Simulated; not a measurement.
# Timings for C8H24Si3: PBE, PBE0 and more

C8H24Si3 has 35 atoms, and is taken here with a charge of −1 and with spin multiplicity 2. A run at the PBE0-D4/def2-SVP level (286 basis functions) finished in 69 s, on 4 threads of an Arm Neoverse V2. Every run below took under five minutes.

Neighbour distances: Si–C 1.89 to 1.90 Å, C–C 1.54 Å, Si–H 1.51 Å, C–H 1.11 Å. Single points, run with an electronic-structure code. Settings: def2-SVP (286 functions); unrestricted; no search from other starts. Hardware for each run: 4 threads of an Arm Neoverse V2.
- LDA (started from an earlier run): 9.5 s; energy −1180.71835 hartree
- PBE-D4 (started from an earlier run): 21 s; energy −1186.38348 hartree
- PBE0-D4: 69 s; energy −1186.53839 hartree

No ratio to PBE-D4 is drawn for PBE0-D4, since the runs differ in settings. The highest filled level lies above zero in at least one run, where the extra charge is then held only by the finite basis.

The PBE0-D4 run was launched with `dft run in.yaml --threads 4 --pin off --events-out ev --progress --plain --max-ram 6963MiB`.

Times are wall-clock times, each measured once on a host shared with other jobs, which makes it rough. The times of the program are those of a development build of December 2026. Results belong to these settings; their convergence is not shown here.
